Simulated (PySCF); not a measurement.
Timings for C6H9BO2: BHandHLYP and PBE0

C6H9BO2 (SMILES C=C=C=CB(OC)OC) has 18 atoms, and is taken here as neutral and with spin multiplicity 1. An NMR calculation at the PBE0/pcSseg-1 level (198 basis functions) finished in 30 s in PySCF, on 1 thread of an Intel Xeon Platinum 8488C (Sapphire Rapids). Every run below took under a minute.

Neighbour distances include: C–O 1.40 to 1.41 Å, B–O 1.36 Å, C–C 1.26 to 1.32 Å, B–C 1.57 Å. NMR calculation, run with PySCF 2.14.0 (with in-house routines). Settings: pcSseg-1 (198 functions); density fitting. PBE0 took 30 s on 1 thread of an Intel Xeon Platinum 8488C (Sapphire Rapids). Result: mean C shielding 65.1 ppm, mean H shielding 27.02 ppm, HOMO–LUMO gap 5.15 eV.

Another geometry was used too. Neighbour distances include: C–O 1.40 to 1.41 Å, B–O 1.35 to 1.37 Å, C–C 1.26 to 1.32 Å, B–C 1.57 Å. NMR calculation, run with PySCF 2.14.0 (with in-house routines). Settings: pcSseg-1 (198 functions); density fitting; continuum solvent, tetrahydrofuran. BHandHLYP took 24 s on 1 thread of an Arm Neoverse V2. Result: mean C shielding 65.7 ppm, mean H shielding 27.15 ppm, HOMO–LUMO gap 6.90 eV.

Each time is the wall time of a single run on a shared host, where other jobs can slow it. Results belong to these settings; their convergence is not shown here.
